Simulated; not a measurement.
# What r²SCANh and PBE-QIDH cost for C2HClOZn

C2HClOZn has 6 atoms, and is taken here with a charge of −1 and with spin multiplicity 2. A run at the PBE-QIDH/cc-pVDZ level (108 basis functions) finished in 30 s, on 4 threads of an Arm Neoverse V1.

Neighbour distances include: Zn–Cl 2.09 Å, Zn–C 1.84 Å, C–O 1.30 Å, C–C 1.21 Å. Single points with forces, computed with an electronic-structure code. Settings: unrestricted. Each one ran with 4 threads of an Arm Neoverse V1.
- r²SCANh (ANO-RCC-VTZP, 197 functions): 1.8 min; energy −2409.55695 hartree
- PBE-QIDH (cc-pVDZ, 108 functions; 13 frozen orbitals): 30 s; energy −2390.70305 hartree

No cost ratio is given, since the runs differ in settings.

The PBE-QIDH/cc-pVDZ run was launched with `dft run in.yaml --threads 4 --pin off --events-out ev --progress --plain --max-ram 10444MiB`.

Each time is the wall time of a single run on a host shared with other jobs, which makes it rough. The program was a development build of December 2026, and later builds may differ in speed. Unless noted, its times include a search for a lower state from other starts. The results hold for the settings shown, and need not be converged.
